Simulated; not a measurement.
# Timings for C2HAlNaO: HF and r²SCAN

C2HAlNaO has 6 atoms, and is taken here as neutral and with spin multiplicity 2. A run at the r²SCAN-D4/def2-SVP level (80 basis functions) finished in 5.4 s, on 1 thread of an Arm Neoverse V2.

Neighbour distances include: Na–Al 2.87 Å, Al–O 1.70 Å, Na–O 2.45 Å, Na–C 2.62 to 2.87 Å. Single points, computed with an electronic-structure code. Settings: unrestricted. Hardware for each run: 1 thread of an Arm Neoverse V2.
- r²SCAN-D4 (def2-SVP, 80 functions; no search from other starts): 5.4 s; energy −556.30669 hartree
- HF (STO-3G, 34 functions): 0.71 s; energy −547.87402 hartree

No cost ratio is given, since the runs differ in settings.

The r²SCAN-D4/def2-SVP run was launched with `dft run input.yaml --threads 1 --pin off --max-ram 2610MiB --events-out events.jsonl --progress --plain --runs-dir runs`.

Each time is the wall time of a single run on a shared host, where other jobs can slow it. The times of the program are those of a development build of December 2026. Unless noted, its times include a search for a lower state from other starts. Results belong to these settings; their convergence is not shown here.
